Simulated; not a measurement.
# What r²SCAN and PBE0 cost for BSiH5OF2

BSiH5OF2 has 10 atoms, and is taken here as neutral and with spin multiplicity 1. A geometry optimisation at the PBE0-D4/def2-SVP level (99 basis functions) took 27 s, on 2 threads of an Intel Xeon 6975P-C (Granite Rapids). Every run below took under a minute.

Neighbour distances at the start: B–Si 1.98 Å, B–F 1.32 Å, Si–H 1.50 Å, O–H 0.97 to 0.98 Å. No bond of normal length joins BSiH3F2 and H2O, which come within 2.16 Å. Geometry optimisation, computed with an electronic-structure code. Settings: def2-SVP (99 functions). PBE0-D4 took 27 s on 2 threads of an Intel Xeon 6975P-C (Granite Rapids). Result: energy −591.61887 hartree, dipole 4.22 D.

Neighbour distances at the start: B–Si 1.98 Å, B–F 1.33 Å, Si–H 1.50 Å, O–H 0.97 to 0.98 Å. No bond of normal length joins BSiH3F2 and H2O, which come within 2.20 Å. Geometry optimisation, computed with an electronic-structure code. Settings: def2-SVP (99 functions). r²SCAN-D4 took 16 s on 4 threads of an AMD EPYC 7B13 (Zen 3). Result: energy −591.87708 hartree, dipole 3.99 D.

The PBE0-D4 run was launched with `dft run input.yaml --threads 2 --pin off --max-ram 3072MiB --backend cpu --events-out ev --progress --plain --runs-dir out`.

Times are wall-clock times, each measured once on a host shared with other jobs, which makes it rough. The times of the program are those of a development build of December 2026. Unless noted, its times include a search for a lower state from other starts. Results belong to these settings; their convergence is not shown here.
